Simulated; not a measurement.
# The cost of calculations on ZrFe2Si2

The system is a crystal of composition ZrFe2Si2. A run at the r²SCAN level (5 atoms, 10×10×10 k mesh) took 1.9 min, on 2 threads of an AMD EPYC (Zen 3).

Cell: 5 atoms, space group I4/mmm, edges of 3.844, 3.844 and 5.330 Å, angles of 111.1°, 111.1° and 90°, 13.55 Å³ per atom. Single points with forces, stress, Bader charges and fields on a grid, run with an electronic-structure code. Settings: plane waves to 500 eV with PAW; a 10×10×10 k mesh; no spin polarisation. Each run used 2 threads of an AMD EPYC (Zen 3).
- PBE: 89 s; no gap, pressure 4.0 GPa, largest force 0.297 eV/Å
- r²SCAN: 1.9 min; no gap, pressure 0.2 GPa, largest force 0.053 eV/Å

No cost ratio is given, since the runs differ in settings.

The r²SCAN run was launched with `dft run input.yaml --threads 2 --pin off --max-ram 4096MiB --backend cpu --events-out ev --progress --plain --runs-dir out`.

Each time is the wall time of a single run on a host shared with other jobs, which makes it rough. The program was a development build of December 2026, and later builds may differ in speed. The results hold for the settings shown, and need not be converged.
